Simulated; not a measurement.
The cost of calculations on CH7BClNSi

CH7BClNSi (SMILES C[SiH](N)BCl) has 12 atoms, and is taken here as neutral and with spin multiplicity 1. A run at the CCSD(T)/def2-TZVPP level (275 basis functions) finished in 76 s, on 4 threads of an Intel Xeon Platinum 8581C (Emerald Rapids). Every run below took under five minutes.

Neighbour distances include: B–Cl 1.75 Å, Si–N 1.73 Å, Si–C 1.87 Å, B–Si 2.02 Å. Single points, run with an electronic-structure code. Each one ran with 4 threads of an Intel Xeon Platinum 8581C (Emerald Rapids).

Method      Basis                       Energy (hartree)  Correlation energy (hartree)  HOMO–LUMO gap (eV)  Dipole (D)  Wall time  Notes
LDA         def2-TZVPP (275 functions)  −867.95071        –                             2.74                –           0.95 s
BLYP-D4     def2-TZVPP (275 functions)  −871.69267        –                             2.98                –           1.4 s
B97M-V      def2-TZVPP (275 functions)  −871.55395        –                             3.48                –           4.6 s
r²SCAN-D4   def2-TZVPP (275 functions)  −871.61333        –                             3.46                1.60        2.6 s      also forces
HSE06-D4    def2-TZVPP (275 functions)  −871.30291        –                             4.41                –           2.3 s
PBE0-D4     def2-TZVPP (275 functions)  −871.32538        –                             5.20                –           2.1 s
r²SCANh-D4  def2-TZVPP (275 functions)  −871.60645        –                             4.30                –           2.9 s
B2PLYP      def2-TZVPP (275 functions)  −871.38091        –                             –                   –           3.6 s      13 frozen orbitals
MP2         def2-QZVPP (521 functions)  −870.53616        −0.86387                      –                   –           16 s       13 frozen orbitals
RPA@PBE     def2-TZVPP (275 functions)  −870.96130        −1.37395                      –                   –           3.3 s      13 frozen orbitals
CCSD(T)     def2-TZVPP (275 functions)  −870.54214        −0.89746                      –                   –           76 s       13 frozen orbitals

With matching settings and hardware, B2PLYP/def2-TZVPP took about 2.5 times as long as BLYP-D4/def2-TZVPP, RPA@PBE/def2-TZVPP about 2.4 times and CCSD(T)/def2-TZVPP about 54 times. No ratio to BLYP-D4/def2-TZVPP is drawn for r²SCAN-D4/def2-TZVPP or MP2/def2-QZVPP, since the runs differ in settings.

The CCSD(T)/def2-TZVPP run was launched with:
    dft run in.yaml --threads 4 --pin off --events-out ev --progress --plain --max-ram 10444MiB

Each time is the wall time of a single run on a shared host, where other jobs can slow it. The program was a development build of December 2026, and later builds may differ in speed. Unless noted, its times include a search for a lower state from other starts. The results hold for the settings shown, and need not be converged.
